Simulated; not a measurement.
How long does r²SCAN take for RuAl30O48?

The system is a supercell of composition RuAl30O48. A run at the r²SCAN level (79 atoms, 1×1×1 k mesh) took 17 s, on one NVIDIA H100 GPU and 4 threads of an AMD EPYC 7R13 (Zen 3). Every run below took under a minute.

Cell: 79 atoms, edges of 10.361 Å, angles of 55.3°, 8.87 Å³ per atom. Single points with forces, run with an electronic-structure code. Settings: a 1×1×1 k mesh; spin-polarised; total moment held. Each run used one NVIDIA H100 GPU and 4 threads of an AMD EPYC 7R13 (Zen 3).

Method  Basis                         Gap (eV)  Largest force (eV/Å)  Net moment (μB)  Wall time  Notes
PBE     PAW (an earlier set), 420 eV  none      0.010                 2.00             6.2 s      started from an earlier run
r²SCAN  PAW (an earlier set), 500 eV  none      0.223                 2.00             17 s

No cost ratio is given, since the runs differ in settings.

Each time is the wall time of a single run on a shared host, where other jobs can slow it. Other jobs may have used the GPU too. The times of the program are those of a development build of December 2026. With spin, its times can include a search for a lower state. The 1×1×1 mesh is coarse, and a denser one would cost more. The results hold for the settings shown, and need not be converged.
